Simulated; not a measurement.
# Timings for ZrH5: PBE and r²SCAN

The system is a crystal of composition ZrH5. A run at the r²SCAN level (12 atoms, 12×12×2 k mesh) finished in 37 s, on 1 thread of an Intel Xeon at 2.5 GHz (Skylake/Cascade Lake). Every run below took under a minute.

Cell: 12 atoms, space group P-3m1, edges of 3.213, 3.213 and 17.474 Å, angles of 90°, 90° and 120°, 13.02 Å³ per atom. Single points with forces and stress, computed with an electronic-structure code. Settings: no spin polarisation. Each run used 1 thread of an Intel Xeon at 2.5 GHz (Skylake/Cascade Lake).

| Method | Basis | k mesh | Gap (eV) | Pressure (GPa) | Largest force (eV/Å) | Wall time |
| --- | --- | --- | --- | --- | --- | --- |
| PBE | PAW, 420 eV | 6×6×2 | none | 0.0 | 0.043 | 6.9 s |
| r²SCAN | PAW, 500 eV | 12×12×2 | none | −0.5 | 0.292 | 37 s |

No ratio is drawn from the two times, since the runs differ in settings.

The r²SCAN run was launched with `dft run input.yaml --threads 1 --pin off --max-ram 2560MiB --backend cpu --events-out ev --progress --plain --runs-dir out`.

Each time is the wall time of a single run on a shared host, where other jobs can slow it. The times of the program are those of a development build of December 2026. The results hold for the settings shown, and need not be converged.
